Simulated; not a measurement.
# Timings for C3H6FNO: r²SCAN, CCSD(T) and more

C3H6FNO (SMILES NC(=CO)CF) has 12 atoms, and is taken here as neutral and with spin multiplicity 1. A run at the CCSD(T)/def2-SVP level (114 basis functions) finished in 20 s, on 2 threads of an Arm Neoverse V2. Every run below took under a minute.

Neighbour distances include: C–F 1.40 Å, C–O 1.36 Å, C–N 1.42 Å, C–C 1.35 to 1.51 Å. Single points, computed with an electronic-structure code. Hardware for each run: 2 threads of an Arm Neoverse V2.

| Method | Basis | Energy (hartree) | Correlation energy (hartree) | Wall time | Notes |
| --- | --- | --- | --- | --- | --- |
| MP2 | def2-TZVPP (270 functions) | −347.14352 | −1.19077 | 8.1 s | 6 frozen orbitals |
| CCSD(T) | def2-SVP (114 functions) | −346.55477 | −1.01379 | 20 s | 6 frozen orbitals |

No cost ratio is given, since the runs differ in settings.

Another geometry was used too. Neighbour distances include: C–F 1.37 Å, C–O 1.38 Å, C–N 1.40 Å, C–C 1.33 to 1.50 Å. Single point, computed with an electronic-structure code. Settings: def2-SVP (114 functions); no search from other starts. r²SCAN-D4 took 2.3 s on 2 threads of an Arm Neoverse V2. Result: energy −347.26782 hartree, HOMO–LUMO gap 5.12 eV.

The CCSD(T)/def2-SVP run was launched with `dft run input.yaml --threads 2 --pin off --max-ram 5220MiB --events-out events.jsonl --progress --plain --runs-dir runs`.

Each time is the wall time of a single run on a shared host, where other jobs can slow it. The times of the program are those of a development build of December 2026. Unless noted, its times include a search for a lower state from other starts. The results hold for the settings shown, and need not be converged.
